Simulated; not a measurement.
# The cost of calculations on ZnSiNH3SO

ZnSiNH3SO has 8 atoms, and is taken here with a charge of −1 and with spin multiplicity 2. A run at the B2GP-PLYP/def2-mTZVP level (129 basis functions) took 12 s, on 4 threads of an Arm Neoverse V2. Every run below took under a minute.

Neighbour distances include: Zn–S 2.20 Å, Zn–Si 2.58 Å, Zn–N 1.86 Å, Si–S 2.19 Å. Single point, run with an electronic-structure code. Settings: def2-mTZVP (129 functions); unrestricted. B2GP-PLYP (17 frozen orbitals) took 12 s on 4 threads of an Arm Neoverse V2. Result: energy −2598.16575 hartree.

Another geometry was used too. Neighbour distances include: Zn–S 2.46 Å, Zn–Si 2.89 Å, Zn–N 2.08 Å, Si–S 2.45 Å. The geometry need not be a minimum. Single point, computed with an electronic-structure code. Settings: def2-TZVPD (244 functions); unrestricted. r²SCAN0-D3(BJ) took 18 s on 4 threads of an Arm Neoverse V2. Result: energy −2598.83808 hartree.

The B2GP-PLYP/def2-mTZVP run was launched with `dft run in.yaml --threads 4 --pin off --events-out ev --progress --plain --max-ram 10444MiB`.

Each time is the wall time of a single run on a host shared with other jobs, which makes it rough. The program was a development build of December 2026, and later builds may differ in speed. Unless noted, its times include a search for a lower state from other starts. The results hold for the settings shown, and need not be converged.
